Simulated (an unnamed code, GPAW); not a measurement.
# What PBE and r²SCAN cost for Mo9

The system is a slab of composition Mo9. A run at the r²SCAN level (9 atoms, 10×6×1 k mesh) took 24 min in GPAW, on 1 thread of an Intel Xeon 6975P-C (Granite Rapids).

Cell: 9 atoms, edges of 2.721, 4.443 and 25.262 Å, angles of 90°. Single points with forces, computed with GPAW 26.7.0. Settings: plane waves to 450 eV with PAW; a 10×6×1 k mesh; no spin polarisation. Hardware for each run: 1 thread of an Intel Xeon 6975P-C (Granite Rapids).

| Method | Gap (eV) | Largest force (eV/Å) | Wall time |
| --- | --- | --- | --- |
| PBE | none | 1.500 | 8.7 min |
| r²SCAN | none | 1.657 | 24 min |

On like hardware and at like settings, r²SCAN took about 2.7 times as long as PBE. The forces show that the atoms are well away from equilibrium.

Another structure of this composition, at the start: 9 atoms, edges of 3.150, 3.150 and 27.602 Å, angles of 90°. Relaxation of the atoms, run with the unnamed code. Further output: fields on a grid. Settings: plane waves to 500 eV with PAW; an 11×11×1 k mesh; no spin polarisation; r²SCAN. Result: no gap.

The r²SCAN (GPAW) run was launched with `OMP_NUM_THREADS=1 python run.py`.

Each time is the wall time of a single run on a shared host, where other jobs can slow it. The unnamed code was a development build of December 2026. The results hold for the settings shown, and need not be converged.
